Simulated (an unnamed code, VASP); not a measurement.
MgZn2: results and run times by method

The system is a crystal of composition MgZn2. A run at the r²SCAN level (6 atoms, 6×6×6 k mesh) took 2.8 min in VASP, with 1 MPI rank on an Intel Xeon Platinum 8488C (Sapphire Rapids).

Cell: 6 atoms, space group Fd-3m, edges of 5.151 Å, angles of 60°, 16.10 Å³ per atom. Single points, computed with VASP 6.6.1. Settings: no spin polarisation.

Method  Basis                 k mesh  Gap (eV)  Pressure (GPa)  Wall time  Hardware                                                 Notes
LDA     PAW (Mg, Zn), 600 eV  6×6×6   none      −4.1            52 s       1 MPI rank, AMD EPYC (Zen 5)                             also fields on a grid
PBEsol  PAW (Mg, Zn), 600 eV  5×5×5   none      −0.6            29 s       1 MPI rank, Intel Xeon Platinum 8481C (Sapphire Rapids)  also fields on a grid
r²SCAN  PAW (Mg, Zn), 520 eV  6×6×6   none      −0.2            2.8 min    1 MPI rank, Intel Xeon Platinum 8488C (Sapphire Rapids)

No ratio to LDA is drawn for r²SCAN, since the runs differ in hardware and settings. The time of r²SCAN includes a first step with PBE, which took 41 s.

Starting cell: 6 atoms, space group Fd-3m, edges of 5.149 Å, angles of 60°, 16.08 Å³ per atom. Relaxation of cell and atoms, run with the unnamed code. Settings: plane waves to 500 eV with PAW; an 8×8×8 k mesh; no spin polarisation; r²SCAN. Result: relaxed volume 16.06 Å³/atom, no gap.

Each step of the r²SCAN (VASP) run was launched with:
    mpirun -np 1 vasp_std > vasp.out

Each time is the wall time of a single run on a host shared with other jobs, which makes it rough. The unnamed code was a development build of December 2026. Results belong to these settings; their convergence is not shown here.
